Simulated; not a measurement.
# Timings for CH6BNO: BLYP, PBE0 and more

CH6BNO has 10 atoms, and is taken here as neutral and with spin multiplicity 1. A geometry optimisation at the PBE0-D4/def2-SVP level (86 basis functions) finished in 51 s, on 1 thread of an Intel Xeon Platinum 8259CL (Cascade Lake).

Neighbour distances at the start include: B–O 1.41 Å, B–N 1.55 Å, B–C 1.60 Å, O–H 1.01 Å. Geometry optimisations, run with an electronic-structure code.

| Method | Basis | Energy (hartree) | Dipole (D) | Wall time | Hardware |
| --- | --- | --- | --- | --- | --- |
| r²SCAN-D4 | STO-3G (26 functions) | −193.99243 | 0.43 | 70 s | 1 thread, Arm Neoverse V1 |
| PBE0-D4 | def2-SVP (86 functions) | −196.28158 | 2.66 | 51 s | 1 thread, Intel Xeon Platinum 8259CL (Cascade Lake) |

No ratio is drawn from the two times, since the runs differ in hardware and settings.

Neighbour distances at the start include: B–O 1.41 Å, B–N 1.55 Å, B–C 1.60 Å, O–H 1.01 Å. Geometry optimisation, computed with an electronic-structure code. Settings: STO-3G (26 functions). BLYP took 21 s on 1 thread of an Arm Neoverse V1. Result: energy −193.97104 hartree, dipole 0.39 D.

The PBE0-D4/def2-SVP run was launched with `dft run input.yaml --threads 1 --pin off --max-ram 2048MiB --backend cpu --events-out ev --progress --plain --runs-dir out`.

Each time is the wall time of a single run on a host shared with other jobs, which makes it rough. The program was a development build of December 2026, and later builds may differ in speed. Unless noted, its times include a search for a lower state from other starts. The results hold for the settings shown, and need not be converged.
